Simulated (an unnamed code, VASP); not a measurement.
# The cost of calculations on K2SnBr4

The system is a crystal of composition K2SnBr4. A relaxation of cell and atoms at the r²SCAN+rVV10 level (7 atoms, 6×6×6 k mesh) took 70 s in the unnamed code, on 4 threads of an Arm Neoverse V2.

Starting cell: 7 atoms, space group I4/mmm, edges of 9.235 Å, angles of 143.9°, 143.9° and 52°, 38.83 Å³ per atom. Relaxation of cell and atoms, computed with the unnamed code. Further output: fields on a grid. Settings: plane waves to 500 eV with PAW; a 6×6×6 k mesh; no spin polarisation. r²SCAN+rVV10 took 70 s on 4 threads of an Arm Neoverse V2. Result: relaxed volume 38.78 Å³/atom, gap 1.17 eV.

The cell is the same as at the start above. Single point with forces and stress, computed with VASP 6.6.1. Settings: plane waves to 520 eV with PAW (Br, K_sv, Sn_d); a 6×6×6 k mesh; no spin polarisation; PBEsol. Result: gap 0.94 eV, pressure 0.0 GPa, largest force 0.006 eV/Å.

The r²SCAN+rVV10 run was launched with `dft run input.yaml --threads 4 --pin off --max-ram 4608MiB --backend cpu --events-out ev --progress --plain --runs-dir out`.

Times are wall-clock times, each measured once on a shared host, where other jobs can slow it. The times of the unnamed code are those of a development build of December 2026. Gaps are read on the k mesh, which can miss the band edges. Results belong to these settings; their convergence is not shown here.
